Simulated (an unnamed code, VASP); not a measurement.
What PBE and HSE06 cost for Si16C15

The system is a supercell of composition Si16C15. A run at the HSE06 level (31 atoms, 1×1×1 shifted k mesh) needed 7.2 min in VASP, with 1 MPI rank on an Intel Xeon Platinum 8481C (Sapphire Rapids).

Cell: 31 atoms, edges of 6.188, 6.188 and 10.129 Å, angles of 90°, 90° and 120°, 10.83 Å³ per atom. Single points with forces and stress, computed with VASP 6.6.1. Settings: no spin polarisation. Each run used 1 MPI rank on an Intel Xeon Platinum 8481C (Sapphire Rapids).

Method  Basis                k mesh         Gap (eV)  Pressure (GPa)  Largest force (eV/Å)  Wall time  Notes
PBE     PAW (C, Si), 520 eV  1×1×1          –         1.6             2.925                 42 s
r²SCAN  PAW (C, Si), 580 eV  1×1×1 shifted  1.49      −5.4            0.243                 7.0 min    symmetry off; also fields on a grid
HSE06   PAW (C, Si), 520 eV  1×1×1 shifted  2.27      −7.4            0.217                 7.2 min    PRECFOCK = Fast; symmetry off

No ratio to PBE is drawn for r²SCAN or HSE06, since the runs differ in settings. The times of r²SCAN and HSE06 include a first step with PBE, which took 2.0 min and 1.8 min.

The cell is the same as above. Single points with forces, computed with the unnamed code. Settings: a 1×1×1 shifted k mesh; no spin polarisation. Each one ran with one NVIDIA H100 GPU and 2 threads of an AMD EPYC 7R13 (Zen 3).

Method  Basis                         Gap (eV)  Largest force (eV/Å)
LDA     PAW (an earlier set), 420 eV  1.32      0.206
r²SCAN  PAW (an earlier set), 500 eV  1.50      0.216

Another structure of this composition, at the start: 31 atoms, edges of 6.155, 6.155 and 10.077 Å, angles of 90°, 90° and 120°, 10.67 Å³ per atom. Relaxation of the atoms, computed with the unnamed code. Further output: fields on a grid. Settings: plane waves to 500 eV with PAW; a 2×2×2 k mesh; no spin polarisation; r²SCAN on 8 threads of an Intel Xeon Platinum 8488C (Sapphire Rapids). Result: gap 0.23 eV.

Another structure of this composition, at the start: 31 atoms, edges of 6.146, 6.146 and 10.057 Å, angles of 90°, 90° and 120°, 10.61 Å³ per atom. Relaxation of the atoms, computed with the unnamed code. Settings: plane waves to 420 eV with PAW; a 2×2×2 k mesh; no spin polarisation; HSE06 on 8 threads of an AMD EPYC 9R45 (Zen 5). Result: gap 0.41 eV.

Each step of the HSE06 (VASP) run was launched with:
    mpirun -np 1 vasp_std > vasp.out

Each time is the wall time of a single run on a shared host, where other jobs can slow it. The unnamed code was a development build of December 2026. Gaps lie between the cell's highest filled and lowest empty level on the k mesh. The 1×1×1 mesh is coarse, and a denser one would cost more. Results belong to these settings; their convergence is not shown here.
